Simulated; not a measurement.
# ZrPdSb: results and run times by method

The system is a crystal of composition ZrPdSb. A relaxation of cell and atoms at the r²SCAN level (12 atoms, 5×7×4 k mesh) finished in 3.9 min, on 4 threads of an Arm Neoverse V2. Every run below took under five minutes.

Starting cell: 12 atoms, space group Pnma, edges of 6.814, 4.289 and 7.870 Å, angles of 90°, 19.17 Å³ per atom. Relaxations of cell and atoms, run with an electronic-structure code. Settings: no spin polarisation.

| Method | Basis | k mesh | Relaxed volume (Å³/atom) | Gap (eV) | Wall time | Hardware |
| --- | --- | --- | --- | --- | --- | --- |
| PBE | PAW, 420 eV | 4×4×2 | 19.99 | none | 3.0 min | 1 thread, Arm Neoverse V2 |
| r²SCAN | PAW (an earlier set), 500 eV | 5×7×4 | 19.74 | none | 3.9 min | 4 threads, Arm Neoverse V2 |

No ratio is drawn from the two times, since the runs differ in hardware and settings.

The r²SCAN run was launched with `dft run input.yaml --threads 4 --pin off --max-ram 10240MiB --backend cpu --events-out ev --progress --plain --runs-dir out`.

Times are wall-clock times, each measured once on a host shared with other jobs, which makes it rough. The times of the program are those of a development build of December 2026. The results hold for the settings shown, and need not be converged.
